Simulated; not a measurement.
C5H6Br2: results and run times by method

C5H6Br2 (SMILES BrC1(Br)C=CCC1) has 13 atoms, and is taken here as neutral and with spin multiplicity 1. A run at the CCSD(T)/def2-SVP level (164 basis functions) needed 97 s, on 4 threads of an Arm Neoverse V1.

Neighbour distances: C–Br 1.95 to 1.98 Å, C–C 1.34 to 1.53 Å, C–H 1.09 to 1.11 Å. Single points, computed with an electronic-structure code. Each one ran with 4 threads of an Arm Neoverse V1.

Method   Basis                       Energy (hartree)  Correlation energy (hartree)  Wall time  Notes
MP2      def2-TZVPP (335 functions)  −5339.08741       −1.37910                      17 s       23 frozen orbitals
CCSD(T)  def2-SVP (164 functions)    −5338.08918       −1.22413                      97 s       23 frozen orbitals

No cost ratio is given, since the runs differ in settings.

Another geometry was used too. Neighbour distances: C–Br 1.96 to 2.00 Å, C–C 1.32 to 1.54 Å, C–H 1.07 to 1.09 Å. Single point, run with an electronic-structure code. Settings: def2-SVP (164 functions); no search from other starts. r²SCAN-D4 took 3.3 s on 4 threads of an Arm Neoverse V1. Result: energy −5341.54140 hartree.

The CCSD(T)/def2-SVP run was launched with:
    dft run input.yaml --threads 4 --pin off --max-ram 7830MiB --events-out events.jsonl --progress --plain --runs-dir runs

Each time is the wall time of a single run on a host shared with other jobs, which makes it rough. The times of the program are those of a development build of December 2026. Unless noted, its times include a search for a lower state from other starts. Results belong to these settings; their convergence is not shown here.
